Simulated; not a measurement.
# CuH2S2 at 10 levels of theory: results, times and hardware

CuH2S2 has 5 atoms, and is taken here with a charge of −1 and with spin multiplicity 1. A run at the CCSD(T)/def2-TZVPPD level (203 basis functions) finished in 47 s, on 4 threads of an Arm Neoverse V2, building on an earlier run. Every run below took under a minute.

Neighbour distances: Cu–S 2.15 Å, S–H 1.35 Å. Single points, run with an electronic-structure code. Settings: no search from other starts; started from an earlier run. Each one ran with 4 threads of an Arm Neoverse V2.

| Method | Basis | Energy (hartree) | Correlation energy (hartree) | HOMO–LUMO gap (eV) | Wall time | Notes |
| --- | --- | --- | --- | --- | --- | --- |
| PBE-D4 | def2-TZVPD (158 functions) | −2437.72151 | – | 3.25 | 1.3 s |  |
| revPBE-D4 | def2-TZVPD (158 functions) | −2438.06865 | – | 3.17 | 1.5 s |  |
| r²SCAN-D4 | def2-TZVPD (158 functions) | −2438.23588 | – | 3.85 | 3.3 s |  |
| B3LYP-D4 | def2-TZVPD (158 functions) | −2438.39459 | – | 4.62 | 2.4 s |  |
| HSE06-D4 | def2-TZVPD (158 functions) | −2437.75867 | – | 4.38 | 2.1 s |  |
| ωB97M-V | def2-TZVPD (158 functions) | −2438.15904 | – | 7.77 | 6.5 s |  |
| PBE-QIDH | def2-TZVPD (158 functions) | −2437.31628 | – | – | 3.3 s | 19 frozen orbitals |
| MP2 | def2-TZVPD (158 functions) | −2436.13307 | −0.82690 | – | 1.6 s | 19 frozen orbitals |
| RPA@PBE | def2-TZVPD (158 functions) | −2436.40948 | −1.17658 | – | 2.7 s | 19 frozen orbitals |
| CCSD(T) | def2-TZVPPD (203 functions) | −2436.22647 | −0.91843 | – | 47 s | 19 frozen orbitals |

No ratio to PBE-D4/def2-TZVPD is drawn for the higher levels, because of different settings or a start from an earlier run.

The CCSD(T)/def2-TZVPPD run was launched with `dft run in.yaml --threads 4 --pin off --events-out ev --progress --plain --max-ram 3916MiB`.

Each time is the wall time of a single run on a host shared with other jobs, which makes it rough. The times of the program are those of a development build of December 2026. Results belong to these settings; their convergence is not shown here.
